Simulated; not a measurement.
# Ca3SbN at 5 levels of theory: results, times and hardware

The system is a crystal of composition Ca3SbN. A run at the HSE06 level (5 atoms, 4×4×4 k mesh) finished in 86 s, on one NVIDIA H100 GPU and 2 threads of an AMD EPYC 7R13 (Zen 3).

Cell: 5 atoms, space group Pm-3m, edges of 5.725 Å, angles of 90°, 37.53 Å³ per atom. Single points with forces and stress, computed with an electronic-structure code. Settings: a 4×4×4 k mesh; no spin polarisation.

| Method | Basis | Gap (eV) | Pressure (GPa) | Wall time | Hardware | Notes |
| --- | --- | --- | --- | --- | --- | --- |
| PBE | PAW, 420 eV | none | 0.3 | 4.9 s | 2 threads, AMD EPYC 7R13 (Zen 3) | also bands on a path |
| r²SCAN | PAW, 500 eV | none | 0.0 | 5.5 s | 2 threads, AMD EPYC 7R13 (Zen 3) | also bands on a path |
| HSE06 | PAW, 420 eV | none | −0.1 | 86 s | 1 × NVIDIA H100 + 2 threads, AMD EPYC 7R13 (Zen 3) | also bands on a path |
| PBE0 | PAW, 420 eV | none | −0.1 | 71 s | 1 × NVIDIA H100 + 2 threads, AMD EPYC 7R13 (Zen 3) |  |

No ratio to PBE is drawn for r²SCAN, HSE06 or PBE0, since the runs differ in hardware or settings.

Starting cell: 5 atoms, space group Pm-3m, edges of 5.749 Å, angles of 90°, 38.01 Å³ per atom. Relaxations of cell and atoms, run with an electronic-structure code. Settings: a 4×4×4 k mesh; no spin polarisation. Each one ran with 2 threads of an AMD EPYC 7R13 (Zen 3).

| Method | Basis | Relaxed volume (Å³/atom) | Gap (eV) | Wall time |
| --- | --- | --- | --- | --- |
| LDA | PAW, 420 eV | 35.07 | none | 4.8 s |
| r²SCAN | PAW, 500 eV | 37.53 | none | 12 s |

No cost ratio is given, since the runs differ in settings.

The r²SCAN (relaxation) run was launched with `dft run input.yaml --threads 2 --pin off --max-ram 29491MiB --backend cpu --events-out ev --progress --plain --runs-dir out`.

Each time is the wall time of a single run on a shared host, where other jobs can slow it. Other jobs may have used the GPU too. The times of the program are those of a development build of December 2026. The results hold for the settings shown, and need not be converged.
